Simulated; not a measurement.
# The cost of calculations on Hf2H4O6

Hf2H4O6 has 12 atoms, and is taken here as neutral and with spin multiplicity 1. A run at the CCSD(T)/def2-SVP level (168 basis functions) finished in 2.4 min, on 4 threads of an Arm Neoverse V2, building on an earlier run.

Neighbour distances include: Hf–Hf 3.20 Å, Hf–O 1.94 to 2.31 Å, O–O 1.50 to 1.52 Å, Hf–H 1.85 to 1.88 Å. Single points, run with an electronic-structure code. Settings: no search from other starts; core potential; started from an earlier run. Hardware for each run: 4 threads of an Arm Neoverse V2.

| Method | Basis | Energy (hartree) | Correlation energy (hartree) | HOMO–LUMO gap (eV) | Dipole (D) | Wall time | Notes |
| --- | --- | --- | --- | --- | --- | --- | --- |
| BLYP-D4 | def2-TZVP (290 functions) | −550.07129 | – | 2.27 | – | 4.4 s |  |
| PBE-D4 | def2-TZVP (290 functions) | −549.73216 | – | 2.30 | 3.52 | 4.6 s | also forces |
| r²SCAN-D4 | def2-TZVP (290 functions) | −549.97863 | – | 2.80 | – | 8.5 s |  |
| B3LYP-D4 | def2-TZVP (290 functions) | −550.18021 | – | 4.16 | – | 6.5 s |  |
| PBE0-D4 | def2-TZVP (290 functions) | −549.62750 | – | 4.69 | – | 7.5 s |  |
| CCSD(T) | def2-SVP (168 functions) | −547.83643 | −1.66384 | – | – | 2.4 min | 6 frozen orbitals |

No ratio to PBE-D4/def2-TZVP is drawn for the higher levels, since the runs differ in settings.

The CCSD(T)/def2-SVP run was launched with `dft run in.yaml --threads 4 --pin off --events-out ev --progress --plain --max-ram 4787MiB`.

Times are wall-clock times, each measured once on a host shared with other jobs, which makes it rough. The times of the program are those of a development build of December 2026. Results belong to these settings; their convergence is not shown here.
